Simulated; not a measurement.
# What r²SCAN and CCSD(T) cost for C4H9NS

C4H9NS (SMILES CSC=C(C)N) has 15 atoms, and is taken here as neutral and with spin multiplicity 1. A run at the CCSD(T)/def2-SVP level (133 basis functions) took 11 s, on 2 threads of an Intel Xeon 6975P-C (Granite Rapids). Every run below took under a minute.

Neighbour distances include: C–S 1.75 to 1.82 Å, C–N 1.38 Å, C–C 1.36 to 1.50 Å, N–H 1.01 Å. Single points, computed with an electronic-structure code. Each one ran with 2 threads of an Intel Xeon 6975P-C (Granite Rapids).
- MP2 (def2-TZVPP, 323 functions; 10 frozen orbitals): 7.2 s; energy −609.83201 hartree, correlation energy −1.06740 hartree
- CCSD(T) (def2-SVP, 133 functions; 10 frozen orbitals): 11 s; energy −609.34347 hartree, correlation energy −0.95587 hartree

No ratio is drawn from the two times, since the runs differ in settings.

Another geometry was used too. Neighbour distances include: C–S 1.76 to 1.82 Å, C–N 1.39 Å, C–C 1.34 to 1.50 Å, N–H 1.01 Å. Single point, run with an electronic-structure code. Settings: def2-SVP (133 functions); no search from other starts. r²SCAN-D4 took 1.4 s on 2 threads of an Intel Xeon 6975P-C (Granite Rapids). Result: energy −610.33114 hartree, HOMO–LUMO gap 4.49 eV.

The CCSD(T)/def2-SVP run was launched with `dft run input.yaml --threads 2 --pin off --max-ram 5220MiB --events-out events.jsonl --progress --plain --runs-dir runs`.

Each time is the wall time of a single run on a shared host, where other jobs can slow it. The times of the program are those of a development build of December 2026. Unless noted, its times include a search for a lower state from other starts. Results belong to these settings; their convergence is not shown here.
